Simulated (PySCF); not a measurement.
C2H6BFS: results and run times by method

C2H6BFS (SMILES BSC(C)F) has 11 atoms, and is taken here as neutral and with spin multiplicity 1. A run at the CCSD(T)/6-311G** level (134 basis functions) needed 3.1 min in PySCF, on 1 thread of an Intel Xeon Platinum 8375C (Ice Lake).

Neighbour distances include: C–S 1.85 Å, B–S 1.75 Å, C–F 1.37 Å, C–C 1.51 Å. Single points, run with PySCF 2.14.0. Each one ran with 1 thread of an Intel Xeon Platinum 8375C (Ice Lake).

Method   Basis                     Energy (hartree)  Correlation energy (hartree)  HOMO–LUMO gap (eV)  Dipole (D)  Wall time  Notes
PBE      cc-pVDZ (104 functions)   −602.29231        –                             4.87                1.98        49 s       also forces
HF       def2-SVP (104 functions)  −600.60585        –                             13.28               1.92        12 s       also forces
B3LYP    6-31G* (91 functions)     −602.71341        –                             6.70                1.86        38 s       Cartesian functions; also forces
PBE0     def2-SVP (104 functions)  −602.06459        –                             7.04                1.98        39 s       also forces
CCSD(T)  6-311G** (134 functions)  −601.75000        −0.80337                      –                   –           3.1 min    9 frozen orbitals

On like hardware and at like settings, PBE0/def2-SVP took about 3.3 times as long as HF/def2-SVP. No ratio to HF/def2-SVP is drawn for B3LYP/6-31G* or CCSD(T)/6-311G**, since the runs differ in settings.

The CCSD(T)/6-311G** run was launched with:
    OMP_NUM_THREADS=1 python calc.py

Each time is the wall time of a single run on a shared host, where other jobs can slow it. Results belong to these settings; their convergence is not shown here.
